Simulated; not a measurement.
# The cost of calculations on CuIn15P16

The system is a supercell of composition CuIn15P16 with a charge of −2 per cell. A run at the HSE06 level (32 atoms, 1×1×1 shifted k mesh) finished in 13 s, on one NVIDIA H100 GPU and 2 threads of an AMD EPYC 7R13 (Zen 3), building on an earlier run. Every run below took under a minute.

Cell: 32 atoms, edges of 10.233 Å, angles of 109.5°, 25.78 Å³ per atom. Single points with forces, computed with an electronic-structure code. Settings: a 1×1×1 shifted k mesh; no spin polarisation. Each one ran with one NVIDIA H100 GPU and 2 threads of an AMD EPYC 7R13 (Zen 3).

| Method | Basis | Gap (eV) | Largest force (eV/Å) | Wall time | Notes |
| --- | --- | --- | --- | --- | --- |
| PBE | PAW (an earlier set), 550 eV | 1.56 | 0.013 | 6.2 s |  |
| r²SCAN | PAW (an earlier set), 500 eV | 1.85 | 0.127 | 4.3 s |  |
| HSE06 | PAW (an earlier set), 420 eV | – | 0.384 | 13 s | started from an earlier run; also populations and analysis of states |

No ratio to PBE is drawn for r²SCAN or HSE06, since the runs differ in settings. At one k point in this cell, the results of HSE06 may be off.

Each time is the wall time of a single run on a host shared with other jobs, which makes it rough. Other jobs may have used the GPU too. The times of the program are those of a development build of December 2026. Gaps lie between the cell's highest filled and lowest empty level on the k mesh. The 1×1×1 mesh is coarse, and a denser one would cost more. The results hold for the settings shown, and need not be converged.
